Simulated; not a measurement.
# SnBr2Cl2: results and run times by method

SnBr2Cl2 (SMILES [Cl][Sn]([Cl])([Br])[Br]) has 5 atoms, and is taken here as neutral and with spin multiplicity 1. A run at the CCSD(T)/def2-TZVPP level (230 basis functions) took 97 s, on 4 threads of an AMD EPYC 9R45 (Zen 5). Every run below took under five minutes.

Neighbour distances: Sn–Br 2.44 Å, Sn–Cl 2.29 Å. Single points, run with an electronic-structure code. Settings: core potential. Each run used 4 threads of an AMD EPYC 9R45 (Zen 5).

| Method | Basis | Energy (hartree) | Correlation energy (hartree) | HOMO–LUMO gap (eV) | Dipole (D) | Wall time | Notes |
| --- | --- | --- | --- | --- | --- | --- | --- |
| LDA | def2-TZVPP (230 functions) | −6272.81688 | – | 3.47 | – | 0.60 s |  |
| BLYP-D4 | def2-TZVPP (230 functions) | −6283.23911 | – | 3.51 | – | 0.90 s |  |
| B97M-V | def2-TZVPP (230 functions) | −6282.07355 | – | 4.35 | – | 3.0 s |  |
| r²SCAN-D4 | def2-TZVPP (230 functions) | −6283.23007 | – | 4.11 | 0.54 | 2.1 s | also forces |
| HSE06-D4 | def2-TZVPP (230 functions) | −6282.34405 | – | 5.01 | – | 2.0 s |  |
| PBE0-D4 | def2-TZVPP (230 functions) | −6282.35174 | – | 5.77 | – | 1.9 s |  |
| r²SCAN0-D4 | def2-TZVPP (230 functions) | −6283.19315 | – | 6.08 | – | 2.9 s |  |
| PBE-QIDH | def2-TZVPP (230 functions) | −6281.36491 | – | – | – | 2.9 s | 32 frozen orbitals |
| MP2 | def2-QZVPP (400 functions) | −6279.65748 | −2.11811 | – | – | 8.0 s | 32 frozen orbitals |
| RPA@PBE | def2-TZVPP (230 functions) | −6279.16123 | −1.82795 | – | – | 2.4 s | 32 frozen orbitals |
| CCSD(T) | def2-TZVPP (230 functions) | −6278.71216 | −1.30033 | – | – | 97 s | 32 frozen orbitals |

At the same numerical settings on the same kind of machine, PBE-QIDH/def2-TZVPP took about as long as B97M-V/def2-TZVPP, RPA@PBE/def2-TZVPP about 0.81 times as long and CCSD(T)/def2-TZVPP about 33 times as long. A ratio under one can come from fewer iterations or a quieter host. No ratio to B97M-V/def2-TZVPP is drawn for MP2/def2-QZVPP, since the runs differ in settings.

The CCSD(T)/def2-TZVPP run was launched with `dft run in.yaml --threads 4 --pin off --events-out ev --progress --plain --max-ram 11315MiB`.

Each time is the wall time of a single run on a shared host, where other jobs can slow it. The times of the program are those of a development build of December 2026. Unless noted, its times include a search for a lower state from other starts. Results belong to these settings; their convergence is not shown here.
